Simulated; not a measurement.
# CH4BNOSe at 11 levels of theory: results, times and hardware

CH4BNOSe (SMILES C=NB(O)[SeH]) has 9 atoms, and is taken here as neutral and with spin multiplicity 1. A run at the CCSD(T)/def2-TZVPP level (228 basis functions) took 80 s, on 4 threads of an Intel Xeon Platinum 8488C (Sapphire Rapids). Every run below took under five minutes.

Neighbour distances include: B–Se 1.98 Å, C–N 1.25 Å, B–O 1.36 Å, B–N 1.41 Å. Single points, run with an electronic-structure code. Each run used 4 threads of an Intel Xeon Platinum 8488C (Sapphire Rapids).

| Method | Basis | Energy (hartree) | Correlation energy (hartree) | HOMO–LUMO gap (eV) | Dipole (D) | Wall time | Notes |
| --- | --- | --- | --- | --- | --- | --- | --- |
| LDA | def2-TZVPP (228 functions) | −2592.00039 | – | 3.39 | – | 1.1 s |  |
| revPBE-D4 | def2-TZVPP (228 functions) | −2596.81336 | – | 3.56 | – | 1.2 s |  |
| B97M-V | def2-TZVPP (228 functions) | −2596.59197 | – | 4.19 | – | 4.6 s |  |
| r²SCAN-D4 | def2-TZVPP (228 functions) | −2596.93341 | – | 4.00 | 1.25 | 2.4 s | also forces |
| HSE06-D4 | def2-TZVPP (228 functions) | −2596.53704 | – | 5.02 | – | 2.0 s |  |
| PBE0-D4 | def2-TZVPP (228 functions) | −2596.54431 | – | 5.80 | – | 3.0 s |  |
| r²SCANh-D4 | def2-TZVPP (228 functions) | −2596.91928 | – | 4.85 | – | 3.9 s |  |
| PBE-QIDH | def2-TZVPP (228 functions) | −2596.19139 | – | – | – | 4.1 s | 13 frozen orbitals |
| MP2 | def2-QZVPP (437 functions) | −2595.57456 | −1.31824 | – | – | 14 s | 13 frozen orbitals |
| RPA@PBE | def2-TZVPP (228 functions) | −2595.64561 | −1.50735 | – | – | 3.8 s | 13 frozen orbitals |
| CCSD(T) | def2-TZVPP (228 functions) | −2595.22937 | −1.02925 | – | – | 80 s | 13 frozen orbitals |

With matching settings and hardware, PBE-QIDH/def2-TZVPP took about 3.9 times as long as LDA/def2-TZVPP, RPA@PBE/def2-TZVPP about 3.6 times and CCSD(T)/def2-TZVPP about 76 times. No ratio to LDA/def2-TZVPP is drawn for r²SCAN-D4/def2-TZVPP or MP2/def2-QZVPP, since the runs differ in settings.

The CCSD(T)/def2-TZVPP run was launched with `dft run in.yaml --threads 4 --pin off --events-out ev --progress --plain --max-ram 10444MiB`.

Each time is the wall time of a single run on a shared host, where other jobs can slow it. The times of the program are those of a development build of December 2026. Unless noted, its times include a search for a lower state from other starts. The results hold for the settings shown, and need not be converged.
